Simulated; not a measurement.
# The cost of calculations on In10As10H28

In10As10H28 has 48 atoms, and is taken here as neutral and with spin multiplicity 3, which need not be its ground state. A run at the PBE0-D4/def2-TZVP level (1148 basis functions) took 38 s, on one NVIDIA H100 GPU and 11 threads of an AMD EPYC 7R13 (Zen 3). Every run below took under a minute.

Neighbour distances: In–As 2.61 to 2.74 Å, In–H 1.72 to 1.74 Å, As–H 1.51 to 1.52 Å. Single points, run with an electronic-structure code. Settings: def2-TZVP (1148 functions); unrestricted; no search from other starts; density fitting; core potential. Hardware for each run: one NVIDIA H100 GPU and 11 threads of an AMD EPYC 7R13 (Zen 3).

| Method | Energy (hartree) | Wall time | Notes |
| --- | --- | --- | --- |
| PBE-D4 | −24273.95479 | 21 s | started from an earlier run |
| PBE0-D4 | −24274.62010 | 38 s |  |

No cost ratio is given, since the runs differ in settings.

The PBE0-D4 run was launched with `dft run in.yaml --threads 11 --pin off --events-out ev --progress --plain --max-ram 174080MiB --backend cuda --devices 0, --max-vram 75GiB`.

Times are wall-clock times, each measured once on a host shared with other jobs, which makes it rough. The program was a development build of December 2026, and later builds may differ in speed. The results hold for the settings shown, and need not be converged.
